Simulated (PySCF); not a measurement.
# The cost of calculations on C5H7BO2

C5H7BO2 (SMILES C#CC(C)=CB(O)O) has 15 atoms, and is taken here as neutral and with spin multiplicity 1. An NMR calculation at the B3LYP/pcSseg-1 level (171 basis functions) finished in 19 s in PySCF, on 1 thread of an Arm Neoverse V2. Every run below took under a minute.

Neighbour distances include: B–O 1.36 Å, C–C 1.20 to 1.50 Å, B–C 1.56 Å, O–H 0.96 Å. NMR calculation, computed with PySCF 2.14.0 (with in-house routines). Settings: pcSseg-1 (171 functions); density fitting; continuum solvent, benzene. B3LYP took 19 s on 1 thread of an Arm Neoverse V2. Result: mean C shielding 83.5 ppm, mean H shielding 28.38 ppm, HOMO–LUMO gap 5.35 eV.

Another geometry was used too. Neighbour distances include: B–O 1.37 Å, C–C 1.21 to 1.51 Å, B–C 1.56 Å, O–H 0.96 Å. NMR calculation, run with PySCF 2.14.0 (with in-house routines). Settings: pcSseg-1 (171 functions); density fitting; continuum solvent, tetrahydrofuran. revPBE took 17 s on 1 thread of an Arm Neoverse V2. Result: mean C shielding 83.8 ppm, mean H shielding 27.61 ppm, HOMO–LUMO gap 3.96 eV.

Each time is the wall time of a single run on a shared host, where other jobs can slow it. The results hold for the settings shown, and need not be converged.
